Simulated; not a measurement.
# How long does CCSD(T) take for Sn3Si3?

Sn3Si3 has 6 atoms, and is taken here as neutral and with spin multiplicity 1. A run at the CCSD(T)/def2-SVP level (132 basis functions) needed 21 s, on 4 threads of an Intel Xeon Platinum 8259CL (Cascade Lake), building on an earlier run.

Neighbour distances: Sn–Sn 3.30 Å, Sn–Si 2.68 to 2.96 Å, Si–Si 2.43 Å. Single points, computed with an electronic-structure code. Settings: no search from other starts. Each one ran with 4 threads of an Intel Xeon Platinum 8259CL (Cascade Lake).

| Method | Basis | Energy (hartree) | Correlation energy (hartree) | HOMO–LUMO gap (eV) | Wall time | Notes |
| --- | --- | --- | --- | --- | --- | --- |
| PBE-D4 | def2-TZVP (261 functions) | −1511.13514 | – | 2.15 | 4.2 s | core potential; started from an earlier run |
| r²SCAN-D4 | def2-TZVP (261 functions) | −1511.70412 | – | 2.36 | 9.5 s | core potential; started from an earlier run |
| HF | STO-3G (108 functions) | −18746.61683 | – | 8.14 | 3.0 s |  |
| PBE0-D4 | def2-TZVP (261 functions) | −1511.21196 | – | 3.52 | 11 s | core potential; started from an earlier run |
| B2PLYP | def2-TZVP (261 functions) | −1510.55261 | – | – | 17 s | 27 frozen orbitals; core potential; started from an earlier run |
| MP2 | def2-TZVP (261 functions) | −1508.25868 | −1.35169 | – | 13 s | 27 frozen orbitals; core potential; started from an earlier run |
| RPA@PBE | def2-TZVP (261 functions) | −1508.65459 | −1.82444 | – | 13 s | 27 frozen orbitals; core potential; started from an earlier run |
| CCSD(T) | def2-SVP (132 functions) | −1507.25425 | −0.66813 | – | 21 s | 27 frozen orbitals; core potential; started from an earlier run |

No ratio to PBE-D4/def2-TZVP is drawn for the higher levels, because of different settings or a start from an earlier run.

The CCSD(T)/def2-SVP run was launched with `dft run in.yaml --threads 4 --pin off --events-out ev --progress --plain --max-ram 4787MiB`.

Each time is the wall time of a single run on a host shared with other jobs, which makes it rough. The times of the program are those of a development build of December 2026. The results hold for the settings shown, and need not be converged.
